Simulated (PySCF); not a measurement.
# What BLYP and ωB97X-D cost for C7H7Cl

C7H7Cl (SMILES CC=CC#CC=CCl) has 15 atoms, and is taken here as neutral and with spin multiplicity 1. An NMR calculation at the ωB97X-D/pcSseg-1 level (178 basis functions) took 61 s in PySCF, on 1 thread of an Intel Xeon at 2.5 GHz. Every run below took under five minutes.

Neighbour distances: C–Cl 1.72 Å, C–C 1.22 to 1.49 Å, C–H 1.09 to 1.10 Å. NMR calculations, computed with PySCF 2.14.0 (with in-house routines). Settings: pcSseg-1 (178 functions); density fitting. Hardware for each run: 1 thread of an Intel Xeon at 2.5 GHz.

| Method | Mean C shielding (ppm) | Mean H shielding (ppm) | HOMO–LUMO gap (eV) | Wall time | Notes |
| --- | --- | --- | --- | --- | --- |
| BLYP | 68.5 | 27.08 | 2.98 | 50 s |  |
| ωB97X-D | 77.0 | 26.92 | 8.09 | 61 s | continuum solvent, chloroform |

No cost ratio is given, since the runs differ in settings.

Each time is the wall time of a single run on a host shared with other jobs, which makes it rough. The results hold for the settings shown, and need not be converged.
